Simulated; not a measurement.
# How long does PBE0 take for GaH3ClF?

GaH3ClF has 6 atoms, and is taken here as neutral and with spin multiplicity 1. A geometry optimisation at the PBE0-D4/def2-mTZVP level (86 basis functions) took 13 s, on 2 threads of an Arm Neoverse V1. Every run below took under a minute.

Neighbour distances at the start: Ga–F 1.79 Å, Ga–H 1.56 Å, Cl–H 1.32 Å. No bond of normal length joins GaH2F and HCl, which come within 2.18 Å. Geometry optimisation, run with an electronic-structure code. Settings: def2-mTZVP (86 functions). PBE0-D4 took 13 s on 2 threads of an Arm Neoverse V1. Result: energy −2486.27904 hartree, dipole 1.13 D.

Neighbour distances at the start: Ga–F 1.75 Å, Ga–H 1.57 Å, Cl–H 1.34 Å. No bond of normal length joins GaH2F and HCl, which come within 2.11 Å. Geometry optimisation, computed with an electronic-structure code. Settings: def2-SVP (79 functions). PBE-D4 took 39 s on 1 thread of an Arm Neoverse V1. Result: energy −2485.69888 hartree, dipole 0.87 D.

The PBE0-D4/def2-mTZVP run was launched with `dft run input.yaml --threads 2 --pin off --max-ram 3072MiB --backend cpu --events-out ev --progress --plain --runs-dir out`.

Each time is the wall time of a single run on a shared host, where other jobs can slow it. The times of the program are those of a development build of December 2026. Unless noted, its times include a search for a lower state from other starts. The results hold for the settings shown, and need not be converged.
